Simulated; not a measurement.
# What HF and r²SCAN cost for CH6B2Zn

CH6B2Zn has 10 atoms, and is taken here as neutral and with spin multiplicity 1. A run at the r²SCAN-D4/def2-SVP level (103 basis functions) needed 2.1 s, on 2 threads of an Arm Neoverse V1. Every run below took under ten seconds.

Neighbour distances: Zn–B 2.11 Å, B–C 1.56 to 1.62 Å, C–H 1.09 Å, B–H 1.17 to 1.18 Å. Single points, computed with an electronic-structure code. Hardware for each run: 2 threads of an Arm Neoverse V1.
- r²SCAN-D4 (def2-SVP, 103 functions; no search from other starts): 2.1 s; energy −1870.34818 hartree
- HF (STO-3G, 39 functions): 0.93 s; energy −1846.86630 hartree

No ratio is drawn from the two times, since the runs differ in settings.

The r²SCAN-D4/def2-SVP run was launched with `dft run input.yaml --threads 2 --pin off --max-ram 4350MiB --events-out events.jsonl --progress --plain --runs-dir runs`.

Each time is the wall time of a single run on a shared host, where other jobs can slow it. The times of the program are those of a development build of December 2026. Unless noted, its times include a search for a lower state from other starts. Results belong to these settings; their convergence is not shown here.
